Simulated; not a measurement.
# Timings for C3H7NaO2: HF and r²SCAN

C3H7NaO2 has 13 atoms, and is taken here as neutral and with spin multiplicity 1. A run at the r²SCAN-D4/def2-SVP level (120 basis functions) took 1.9 s, on 2 threads of an Intel Xeon Platinum 8488C (Sapphire Rapids). Every run below took under ten seconds.

Neighbour distances include: Na–O 1.85 to 2.24 Å, Na–C 2.61 to 2.64 Å, C–O 1.35 to 1.43 Å, C–C 1.55 Å. Single points, computed with an electronic-structure code. Hardware for each run: 2 threads of an Intel Xeon Platinum 8488C (Sapphire Rapids).
- r²SCAN-D4 (def2-SVP, 120 functions; no search from other starts): 1.9 s; energy −430.84003 hartree
- HF (STO-3G, 41 functions): 0.24 s; energy −423.83676 hartree

No cost ratio is given, since the runs differ in settings.

The r²SCAN-D4/def2-SVP run was launched with `dft run input.yaml --threads 2 --pin off --max-ram 4350MiB --events-out events.jsonl --progress --plain --runs-dir runs`.

Each time is the wall time of a single run on a host shared with other jobs, which makes it rough. The program was a development build of December 2026, and later builds may differ in speed. Unless noted, its times include a search for a lower state from other starts. The results hold for the settings shown, and need not be converged.
